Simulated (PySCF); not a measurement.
# C10H18Si: results and run times by method

C10H18Si (SMILES C=C[Si](C=C)(C=C)CCCC) has 29 atoms, and is taken here as neutral and with spin multiplicity 1. An NMR calculation at the B3LYP/pcSseg-1 level (284 basis functions) took 39 s in PySCF, on 2 threads of an Intel Xeon 6975P-C (Granite Rapids). Every run below took under a minute.

Neighbour distances: Si–C 1.88 to 1.89 Å, C–C 1.34 to 1.53 Å, C–H 1.10 to 1.11 Å. NMR calculations, run with PySCF 2.14.0 (with in-house routines). Settings: pcSseg-1 (284 functions); density fitting. Each run used 2 threads of an Intel Xeon 6975P-C (Granite Rapids).

| Method | Mean C shielding (ppm) | Mean H shielding (ppm) | HOMO–LUMO gap (eV) | Wall time | Notes |
| --- | --- | --- | --- | --- | --- |
| B3LYP | 83.6 | 27.75 | 6.84 | 39 s |  |
| PBE0 | 89.1 | 27.58 | 7.26 | 50 s | also field gradients and fields on a grid |

No ratio is drawn from the two times, since the runs differ in settings.

Times are wall-clock times, each measured once on a shared host, where other jobs can slow it. Results belong to these settings; their convergence is not shown here.
